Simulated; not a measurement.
# How long does r²SCAN take for InSi2H3Cl?

InSi2H3Cl has 7 atoms, and is taken here with a charge of +1 and with spin multiplicity 1. A run at the r²SCAN-D4/def2-SVP level (95 basis functions) finished in 2.2 s, on 1 thread of an Intel Xeon Platinum 8488C (Sapphire Rapids).

Neighbour distances include: In–Cl 2.69 Å, In–Si 3.16 Å, Si–Cl 2.43 Å, Si–Si 2.20 Å. No bond of normal length joins InSi2HCl, H and H, which come within 0.82 Å. Single points, run with an electronic-structure code. Each run used 1 thread of an Intel Xeon Platinum 8488C (Sapphire Rapids).

| Method | Basis | Energy (hartree) | HOMO–LUMO gap (eV) | Wall time | Notes |
| --- | --- | --- | --- | --- | --- |
| r²SCAN-D4 | def2-SVP (95 functions) | −1230.45452 | 0.96 | 2.2 s | no search from other starts; core potential |
| HF | STO-3G (57 functions) | −6710.10967 | – | 1.2 s |  |

No ratio is drawn from the two times, since the runs differ in settings.

The r²SCAN-D4/def2-SVP run was launched with `dft run input.yaml --threads 1 --pin off --max-ram 2610MiB --events-out events.jsonl --progress --plain --runs-dir runs`.

Times are wall-clock times, each measured once on a shared host, where other jobs can slow it. The program was a development build of December 2026, and later builds may differ in speed. Unless noted, its times include a search for a lower state from other starts. The results hold for the settings shown, and need not be converged.
